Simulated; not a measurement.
# How long does CCSD(T) take for C2H4FMg?

C2H4FMg has 8 atoms, and is taken here with a charge of +1 and with spin multiplicity 1. A run at the CCSD(T)/def2-TZVPP level (181 basis functions) took 67 s, on 2 threads of an Arm Neoverse V2. Every run below took under five minutes.

Neighbour distances include: Mg–F 1.99 Å, Mg–C 1.95 Å, C–C 1.21 Å, Mg–H 2.14 Å. Single points, run with an electronic-structure code. Settings: def2-TZVPP (181 functions). Each run used 2 threads of an Arm Neoverse V2.

| Method | Energy (hartree) | Correlation energy (hartree) | HOMO–LUMO gap (eV) | Wall time | Notes |
| --- | --- | --- | --- | --- | --- |
| PBE-D4 | −377.95460 | – | – | 1.8 s |  |
| r²SCAN-D4 | −378.16660 | – | – | 3.3 s |  |
| B3LYP-D4 | −378.31758 | – | – | 2.8 s |  |
| PBE0-D4 | −377.97973 | – | 5.15 | 2.4 s |  |
| ωB97M-V | −378.20737 | – | – | 9.5 s |  |
| CCSD(T) | −377.71266 | −0.82718 | – | 67 s | 4 frozen orbitals |

With matching settings and hardware, r²SCAN-D4 took about 1.9 times as long as PBE-D4, ωB97M-V about 5.4 times and CCSD(T) about 38 times.

The CCSD(T) run was launched with `dft run in.yaml --threads 2 --pin off --events-out ev --progress --plain --max-ram 4352MiB`.

Each time is the wall time of a single run on a shared host, where other jobs can slow it. The times of the program are those of a development build of December 2026. Unless noted, its times include a search for a lower state from other starts. The results hold for the settings shown, and need not be converged.
